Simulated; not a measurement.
# Timings for C4H6N2O: HF and r²SCAN

C4H6N2O (SMILES COn1cccn1) has 13 atoms, and is taken here as neutral and with spin multiplicity 1. A run at the r²SCAN-D4/def2-SVP level (128 basis functions) took 2.1 s, on 2 threads of an Intel Xeon at 2.7 GHz. Every run below took under ten seconds.

Neighbour distances include: N–O 1.37 Å, C–O 1.41 Å, N–N 1.31 Å, C–N 1.33 to 1.34 Å. Single points, run with an electronic-structure code. Each one ran with 2 threads of an Intel Xeon at 2.7 GHz.
- r²SCAN-D4 (def2-SVP, 128 functions; no search from other starts): 2.1 s; energy −340.22924 hartree, HOMO–LUMO gap 5.66 eV
- HF (STO-3G, 41 functions): 0.38 s; energy −334.35215 hartree

No ratio is drawn from the two times, since the runs differ in settings.

The r²SCAN-D4/def2-SVP run was launched with `dft run input.yaml --threads 2 --pin off --max-ram 5220MiB --events-out events.jsonl --progress --plain --runs-dir runs`.

Times are wall-clock times, each measured once on a shared host, where other jobs can slow it. The times of the program are those of a development build of December 2026. Unless noted, its times include a search for a lower state from other starts. Results belong to these settings; their convergence is not shown here.
